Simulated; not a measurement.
# C4H7FGe at 3 levels of theory: results, times and hardware

C4H7FGe (SMILES C=CC(F)=[CH][GeH3]) has 13 atoms, and is taken here as neutral and with spin multiplicity 1. A run at the CCSD(T)/def2-SVP level (137 basis functions) finished in 97 s, on 2 threads of an AMD EPYC (Zen 3). Every run below took under five minutes.

Neighbour distances include: Ge–C 1.93 Å, C–F 1.34 Å, C–C 1.34 to 1.46 Å, Ge–H 1.53 to 1.54 Å. Single points, run with an electronic-structure code. Hardware for each run: 2 threads of an AMD EPYC (Zen 3).

| Method | Basis | Energy (hartree) | Correlation energy (hartree) | Wall time | Notes |
| --- | --- | --- | --- | --- | --- |
| MP2 | def2-TZVPP (301 functions) | −2331.55277 | −1.14760 | 34 s | 14 frozen orbitals |
| CCSD(T) | def2-SVP (137 functions) | −2330.86821 | −1.02328 | 97 s | 14 frozen orbitals |

No cost ratio is given, since the runs differ in settings.

Another geometry was used too. Neighbour distances include: Ge–C 1.94 Å, C–F 1.36 Å, C–C 1.33 to 1.45 Å, Ge–H 1.48 to 1.50 Å. Single point, run with an electronic-structure code. Settings: def2-SVP (137 functions); no search from other starts. r²SCAN-D4 took 6.0 s on 2 threads of an AMD EPYC (Zen 3). Result: energy −2332.83203 hartree, HOMO–LUMO gap 4.15 eV.

The CCSD(T)/def2-SVP run was launched with `dft run input.yaml --threads 2 --pin off --max-ram 5220MiB --events-out events.jsonl --progress --plain --runs-dir runs`.

Each time is the wall time of a single run on a host shared with other jobs, which makes it rough. The times of the program are those of a development build of December 2026. Unless noted, its times include a search for a lower state from other starts. Results belong to these settings; their convergence is not shown here.
